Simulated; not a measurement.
Timings for Ga31As32: PBEsol and HSE06

The system is a supercell of composition Ga31As32 with a charge of −3 per cell. A run at the HSE06 level (63 atoms, 1×1×1 shifted k mesh) finished in 72 s, on one NVIDIA H100 GPU and 4 threads of an AMD EPYC 7R13 (Zen 3).

Cell: 63 atoms, edges of 11.320 Å, angles of 90°, 23.02 Å³ per atom. Single point with forces, populations and analysis of states, computed with an electronic-structure code. Settings: plane waves to 420 eV with PAW; a 1×1×1 shifted k mesh; no spin polarisation; symmetry off. HSE06 took 72 s on one NVIDIA H100 GPU and 4 threads of an AMD EPYC 7R13 (Zen 3). Result: largest force 0.255 eV/Å.

At one k point in this cell, the results of HSE06 may be off.

Starting cell: 63 atoms, edges of 11.320 Å, angles of 90°, 23.02 Å³ per atom. Its atoms' positions may differ from those above. Relaxation of the atoms, computed with an electronic-structure code. Further output: populations. Settings: plane waves to 420 eV with PAW; a 1×1×1 shifted k mesh; no spin polarisation; symmetry off. PBEsol took 8.5 s on one NVIDIA H100 GPU and 4 threads of an AMD EPYC 7R13 (Zen 3). Result: gap 1.06 eV.

The HSE06 run was launched with:
    dft run in.yaml --threads 4 --pin off --max-ram 42750MiB --runs-dir r --events-out ev --progress --plain --backend cuda --devices 0, --max-vram 37GiB

Each time is the wall time of a single run on a shared host, where other jobs can slow it. Other jobs may have used the GPU too. The times of the program are those of a development build of December 2026. Gaps lie between the cell's highest filled and lowest empty level on the k mesh. Results belong to these settings; their convergence is not shown here.
